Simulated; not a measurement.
# Timings for C2H4FNO: LC-ωPBE and PBE0-DH

C2H4FNO has 9 atoms, and is taken here with a charge of −1 and with spin multiplicity 2. A run at the PBE0-DH/6-31G* level (78 basis functions) took 5.5 s, on 2 threads of an Arm Neoverse V1. Every run below took under ten seconds.

Neighbour distances include: C–F 1.36 Å, C–O 1.40 to 1.43 Å, C–N 1.43 to 1.46 Å, N–H 1.01 Å. Single points, run with an electronic-structure code. Settings: unrestricted. Each one ran with 2 threads of an Arm Neoverse V1.

| Method | Basis | Energy (hartree) | Wall time | Notes |
| --- | --- | --- | --- | --- |
| LC-ωPBE | cc-pVDZ (90 functions) | −308.10050 | 4.9 s |  |
| PBE0-DH | 6-31G* (78 functions) | −307.86867 | 5.5 s | 5 frozen orbitals |

No ratio is drawn from the two times, since the runs differ in settings.

The PBE0-DH/6-31G* run was launched with `dft run in.yaml --threads 2 --pin off --events-out ev --progress --plain --max-ram 4352MiB`.

Each time is the wall time of a single run on a host shared with other jobs, which makes it rough. The times of the program are those of a development build of December 2026. Unless noted, its times include a search for a lower state from other starts. Results belong to these settings; their convergence is not shown here.
